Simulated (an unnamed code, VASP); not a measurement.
# LuP5 at 2 levels of theory: results, times and hardware

The system is a crystal of composition LuP5. A relaxation of cell and atoms at the r²SCAN+rVV10 level (6 atoms, 6×6×6 k mesh) finished in 49 s in the unnamed code, on 2 threads of an Intel Xeon 6975P-C (Granite Rapids).

Starting cell: 6 atoms, space group F-43m, edges of 5.078 Å, angles of 60°, 15.43 Å³ per atom. Relaxation of cell and atoms, run with the unnamed code. Further output: fields on a grid. Settings: plane waves to 500 eV with PAW; a 6×6×6 k mesh; no spin polarisation. r²SCAN+rVV10 took 49 s on 2 threads of an Intel Xeon 6975P-C (Granite Rapids). Result: relaxed volume 16.45 Å³/atom, gap 0.06 eV.

The cell is the same as at the start above. Single point with forces and stress, run with VASP 6.6.1. Settings: plane waves to 600 eV with PAW (Lu, P); a 6×6×6 k mesh; no spin polarisation. PBEsol with 1 MPI rank on an AMD EPYC (Zen 5). Result: no gap, pressure 0.3 GPa, largest force 0.040 eV/Å.

The r²SCAN+rVV10 run was launched with `dft run input.yaml --threads 2 --pin off --max-ram 2211MiB --backend cpu --events-out ev --progress --plain --runs-dir out`.

Each time is the wall time of a single run on a shared host, where other jobs can slow it. The unnamed code was a development build of December 2026, and later builds may differ in speed. Gaps are read on the k mesh, which can miss the band edges. Results belong to these settings; their convergence is not shown here.
